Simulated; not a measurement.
# What LDA and CCSD(T) cost for CH6S2Si

CH6S2Si (SMILES [SiH3]SCS) has 10 atoms, and is taken here as neutral and with spin multiplicity 1. A run at the CCSD(T)/def2-TZVPP level (241 basis functions) finished in 7.9 min, on 2 threads of an Arm Neoverse V1. Every run below took under ten minutes.

Neighbour distances include: Si–S 2.14 Å, C–S 1.80 to 1.82 Å, S–H 1.34 Å, Si–H 1.48 to 1.49 Å. Single points, run with an electronic-structure code. Hardware for each run: 2 threads of an Arm Neoverse V1.

| Method | Basis | Energy (hartree) | Correlation energy (hartree) | HOMO–LUMO gap (eV) | Dipole (D) | Wall time | Notes |
| --- | --- | --- | --- | --- | --- | --- | --- |
| LDA | def2-TZVPP (241 functions) | −1123.34652 | – | 4.40 | – | 2.2 s |  |
| BLYP-D4 | def2-TZVPP (241 functions) | −1127.63385 | – | 4.44 | – | 3.6 s |  |
| B97M-V | def2-TZVPP (241 functions) | −1127.37699 | – | 5.03 | – | 16 s |  |
| r²SCAN-D4 | def2-TZVPP (241 functions) | −1127.54788 | – | 4.97 | 0.61 | 8.5 s | also forces |
| HSE06-D4 | def2-TZVPP (241 functions) | −1127.18578 | – | 5.83 | – | 6.5 s |  |
| PBE0-D4 | def2-TZVPP (241 functions) | −1127.21050 | – | 6.60 | – | 5.5 s |  |
| ωB97X-V | def2-TZVPP (241 functions) | −1127.47711 | – | 11.06 | – | 14 s |  |
| B2PLYP | def2-TZVPP (241 functions) | −1127.23505 | – | – | – | 9.0 s | 16 frozen orbitals |
| MP2 | def2-QZVPP (447 functions) | −1126.16323 | −0.71224 | – | – | 34 s | 16 frozen orbitals |
| RPA@PBE | def2-TZVPP (241 functions) | −1126.52242 | −1.16117 | – | – | 8.0 s | 16 frozen orbitals |
| CCSD(T) | def2-TZVPP (241 functions) | −1126.17027 | −0.75275 | – | – | 7.9 min | 16 frozen orbitals |

With matching settings and hardware, B2PLYP/def2-TZVPP took about 4.1 times as long as LDA/def2-TZVPP, RPA@PBE/def2-TZVPP about 3.6 times and CCSD(T)/def2-TZVPP about 210 times. No ratio to LDA/def2-TZVPP is drawn for r²SCAN-D4/def2-TZVPP or MP2/def2-QZVPP, since the runs differ in settings.

The CCSD(T)/def2-TZVPP run was launched with `dft run in.yaml --threads 2 --pin off --events-out ev --progress --plain --max-ram 4352MiB`.

Each time is the wall time of a single run on a host shared with other jobs, which makes it rough. The times of the program are those of a development build of December 2026. Unless noted, its times include a search for a lower state from other starts. Results belong to these settings; their convergence is not shown here.
